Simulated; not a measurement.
# What PBEsol and HSE06 cost for Ti25O47

The system is a supercell of composition Ti25O47. A run at the HSE06 level (72 atoms, 1×1×1 shifted k mesh) finished in 18 s, on one NVIDIA GB200 GPU and 8 threads of an Arm Neoverse V2. Every run below took under a minute.

Cell: 72 atoms, edges of 9.183, 9.183 and 8.817 Å, angles of 90°, 10.33 Å³ per atom. Single point with forces, populations and analysis of states, computed with an electronic-structure code. Settings: plane waves to 420 eV with PAW; a 1×1×1 shifted k mesh; no spin polarisation; symmetry off. HSE06 took 18 s on one NVIDIA GB200 GPU and 8 threads of an Arm Neoverse V2. Result: gap 0.50 eV, largest force 0.954 eV/Å.

The forces show that the atoms are well away from equilibrium.

Starting cell: 72 atoms, edges of 9.183, 9.183 and 8.817 Å, angles of 90°, 10.33 Å³ per atom. Its atoms' positions may differ from those above. Relaxation of the atoms, computed with an electronic-structure code. Further output: populations. Settings: plane waves to 420 eV with PAW; a 1×1×1 shifted k mesh; no spin polarisation; symmetry off. PBEsol took 15 s on one NVIDIA GB200 GPU and 8 threads of an Arm Neoverse V2. Result: gap 0.13 eV.

The HSE06 run was launched with `dft run in.yaml --threads 8 --pin off --max-ram 118750MiB --runs-dir r --events-out ev --progress --plain --backend cuda --devices 0, --max-vram 170GiB`.

Each time is the wall time of a single run on a shared host, where other jobs can slow it. Other jobs may have used the GPU too. The program was a development build of December 2026, and later builds may differ in speed. Gaps lie between the cell's highest filled and lowest empty level on the k mesh. The 1×1×1 mesh is coarse, and a denser one would cost more. The results hold for the settings shown, and need not be converged.
